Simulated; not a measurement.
The cost of calculations on Sr3BN3

The system is a crystal of composition Sr3BN3. A run at the r²SCAN level (7 atoms, 10×10×4 k mesh) took 31 s, on 1 thread of an Intel Xeon at 2.8 GHz (Skylake/Cascade Lake), building on an earlier run. Every run below took under a minute.

Cell: 7 atoms, space group P4/mmm, edges of 3.843, 3.843 and 8.448 Å, angles of 90°, 17.83 Å³ per atom. Single points, computed with an electronic-structure code. Settings: no spin polarisation. Each one ran with 1 thread of an Intel Xeon at 2.8 GHz (Skylake/Cascade Lake).

Method  Basis        k mesh   Gap (eV)  Pressure (GPa)  Largest force (eV/Å)  Wall time  Notes
PBE     PAW, 420 eV  4×4×2    0.49      0.1             0.029                 2.1 s      also forces and stress
r²SCAN  PAW, 500 eV  10×10×4  0.83      –               –                     31 s       started from an earlier run; also bands on a path

No ratio is drawn from the two times, since the runs differ in settings.

The r²SCAN run was launched with:
    dft run input.yaml --threads 1 --pin off --max-ram 2560MiB --backend cpu --events-out ev --progress --plain --runs-dir out

Times are wall-clock times, each measured once on a shared host, where other jobs can slow it. The times of the program are those of a development build of December 2026. Gaps are read on the k mesh, which can miss the band edges. The results hold for the settings shown, and need not be converged.
